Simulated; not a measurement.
# Timings for CO2Zn: PBE, CCSD(T) and more

CO2Zn has 4 atoms, and is taken here with a charge of +1 and with spin multiplicity 2. A run at the CCSD(T)/def2-TZVPP level (157 basis functions) finished in 1.8 min, on 2 threads of an Intel Xeon at 2.5 GHz. Every run below took under five minutes.

Neighbour distances: C–O 1.16 Å. No bond of normal length joins CO2 and Zn, which come within 3.70 Å. Single points, computed with an electronic-structure code. Settings: unrestricted. Hardware for each run: 2 threads of an Intel Xeon at 2.5 GHz.

| Method | Basis | Energy (hartree) | Correlation energy (hartree) | Wall time | Notes |
| --- | --- | --- | --- | --- | --- |
| PBE-D4 | def2-TZVPP (157 functions) | −1967.26415 | – | 96 s |  |
| r²SCAN-D4 | def2-TZVPP (157 functions) | −1967.61466 | – | 82 s |  |
| B3LYP-D4 | def2-TZVPP (157 functions) | −1967.77774 | – | 59 s |  |
| PBE0-D4 | def2-TZVPP (157 functions) | −1967.27677 | – | 18 s |  |
| ωB97M-V | def2-TZVPP (157 functions) | −1967.57953 | – | 38 s |  |
| B2PLYP | def2-TZVPP (157 functions) | −1967.33022 | – | 61 s | 12 frozen orbitals |
| MP2 | def2-QZVPP (271 functions) | −1966.40870 | −1.12019 | 36 s | 12 frozen orbitals |
| CCSD(T) | def2-TZVPP (157 functions) | −1966.27146 | −1.03164 | 1.8 min | 12 frozen orbitals |

No ratio to PBE-D4/def2-TZVPP is drawn for the higher levels, because of different settings or searches for a lower state.

The CCSD(T)/def2-TZVPP run was launched with `dft run in.yaml --threads 2 --pin off --events-out ev --progress --plain --max-ram 4352MiB`.

Times are wall-clock times, each measured once on a shared host, where other jobs can slow it. The times of the program are those of a development build of December 2026. Unless noted, its times include a search for a lower state from other starts. Results belong to these settings; their convergence is not shown here.
